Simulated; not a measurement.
The cost of calculations on C2H4F3Si

C2H4F3Si (SMILES C[CH+][Si](F)(F)F) has 10 atoms, and is taken here with a charge of +1 and with spin multiplicity 1. A run at the PBE0/def2-SVPD level (165 basis functions) needed 3.9 s, on 2 threads of an Arm Neoverse V1. Every run below took under ten seconds.

Neighbour distances: Si–F 1.56 to 1.57 Å, Si–C 1.93 Å, C–C 1.40 Å, C–H 1.09 to 1.11 Å. Single points, run with an electronic-structure code. Hardware for each run: 2 threads of an Intel Xeon 6975P-C (Granite Rapids).

Method     Basis                     Energy (hartree)  HOMO–LUMO gap (eV)  Wall time  Notes
r²SCAN-D4  def2-SVP (108 functions)  −666.86961        3.54                1.0 s      no search from other starts
HF         STO-3G (38 functions)     −656.64044        –                   0.22 s

No cost ratio is given, since the runs differ in settings.

Another geometry was used too. Neighbour distances: Si–F 1.61 Å, Si–C 1.82 Å, C–C 1.49 Å, C–H 1.10 to 1.11 Å. Single point, computed with an electronic-structure code. Settings: def2-SVPD (165 functions). PBE0 took 3.9 s on 2 threads of an Arm Neoverse V1. Result: energy −666.57441 hartree.

The PBE0/def2-SVPD run was launched with:
    dft run input.yaml --threads 2 --pin off --max-ram 4350MiB --events-out events.jsonl --progress --plain --runs-dir runs

Times are wall-clock times, each measured once on a host shared with other jobs, which makes it rough. The program was a development build of December 2026, and later builds may differ in speed. Unless noted, its times include a search for a lower state from other starts. Results belong to these settings; their convergence is not shown here.
